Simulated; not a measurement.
# The cost of calculations on CHCl2Si

CHCl2Si has 5 atoms, and is taken here with a charge of −1 and with spin multiplicity 1. A run at the CCSD(T)/def2-TZVPPD level (204 basis functions) needed 76 s, on 2 threads of an Arm Neoverse V1. Every run below took under five minutes.

Neighbour distances: Si–Cl 2.44 Å, C–Cl 1.85 Å, Si–C 1.70 Å, C–H 1.08 Å. No bond of normal length joins CHClSi and Cl, which come within 2.93 Å. Single points, run with an electronic-structure code. Settings: def2-TZVPPD (204 functions). Each one ran with 2 threads of an Arm Neoverse V1.
- PBE-D4: 2.7 s; energy −1248.07505 hartree
- r²SCAN-D4: 6.0 s; energy −1248.52280 hartree
- B3LYP-D4: 4.2 s; energy −1248.69627 hartree
- PBE0-D4: 4.1 s; energy −1248.16323 hartree, HOMO–LUMO gap 3.21 eV
- ωB97M-V: 13 s; energy −1248.55625 hartree
- CCSD(T) (16 frozen orbitals): 76 s; energy −1247.12391 hartree, correlation energy −0.74978 hartree

With matching settings and hardware, r²SCAN-D4 took about 2.2 times as long as PBE-D4, ωB97M-V about 4.6 times and CCSD(T) about 28 times.

The CCSD(T) run was launched with `dft run in.yaml --threads 2 --pin off --events-out ev --progress --plain --max-ram 4352MiB`.

Times are wall-clock times, each measured once on a host shared with other jobs, which makes it rough. The times of the program are those of a development build of December 2026. Unless noted, its times include a search for a lower state from other starts. Results belong to these settings; their convergence is not shown here.
